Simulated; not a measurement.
# CH2AlLi2N at 6 levels of theory: results, times and hardware

CH2AlLi2N has 7 atoms, and is taken here as neutral and with spin multiplicity 1. A run at the CCSD(T)/def2-TZVPP level (170 basis functions) finished in 35 s, on 2 threads of an Arm Neoverse V2. Every run below took under a minute.

Neighbour distances include: Al–C 1.90 Å, C–N 1.46 Å, Li–N 1.86 Å, Li–C 1.98 Å. Single points, run with an electronic-structure code. Settings: def2-TZVPP (170 functions). Each run used 2 threads of an Arm Neoverse V2.
- PBE-D4: 2.7 s; energy −351.26232 hartree
- r²SCAN-D4: 5.5 s; energy −351.45995 hartree
- B3LYP-D4: 2.9 s; energy −351.60004 hartree
- PBE0-D4: 2.9 s; energy −351.29158 hartree, HOMO–LUMO gap 3.13 eV
- ωB97M-V: 12 s; energy −351.48572 hartree
- CCSD(T) (7 frozen orbitals): 35 s; energy −350.88785 hartree, correlation energy −0.59072 hartree

At the same numerical settings on the same kind of machine, r²SCAN-D4 took about 2.0 times as long as PBE-D4, ωB97M-V about 4.4 times and CCSD(T) about 13 times.

The CCSD(T) run was launched with `dft run in.yaml --threads 2 --pin off --events-out ev --progress --plain --max-ram 4352MiB`.

Times are wall-clock times, each measured once on a shared host, where other jobs can slow it. The times of the program are those of a development build of December 2026. Unless noted, its times include a search for a lower state from other starts. Results belong to these settings; their convergence is not shown here.
